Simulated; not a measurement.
# How long does CCSD(T) take for BSiH3Se?

BSiH3Se has 6 atoms, and is taken here as neutral and with spin multiplicity 1. A run at the CCSD(T)/def2-TZVPP level (163 basis functions) needed 38 s, on 2 threads of an Arm Neoverse V2. Every run below took under a minute.

Neighbour distances: B–Se 1.94 Å, B–Si 1.79 Å, Se–H 1.49 Å, B–H 1.28 Å. Single points, computed with an electronic-structure code. Settings: def2-TZVPP (163 functions). Hardware for each run: 2 threads of an Arm Neoverse V2.
- PBE-D4: 1.9 s; energy −2717.03828 hartree
- r²SCAN-D4: 4.0 s; energy −2717.52339 hartree
- B3LYP-D4: 2.9 s; energy −2717.64769 hartree
- PBE0-D4: 3.0 s; energy −2717.14006 hartree, HOMO–LUMO gap 3.71 eV
- ωB97M-V: 9.5 s; energy −2717.39980 hartree
- CCSD(T) (15 frozen orbitals): 38 s; energy −2715.62536 hartree, correlation energy −0.56522 hartree

With matching settings and hardware, r²SCAN-D4 took about 2.1 times as long as PBE-D4, ωB97M-V about 5.0 times and CCSD(T) about 20 times.

The CCSD(T) run was launched with `dft run in.yaml --threads 2 --pin off --events-out ev --progress --plain --max-ram 4352MiB`.

Times are wall-clock times, each measured once on a shared host, where other jobs can slow it. The program was a development build of December 2026, and later builds may differ in speed. Unless noted, its times include a search for a lower state from other starts. Results belong to these settings; their convergence is not shown here.
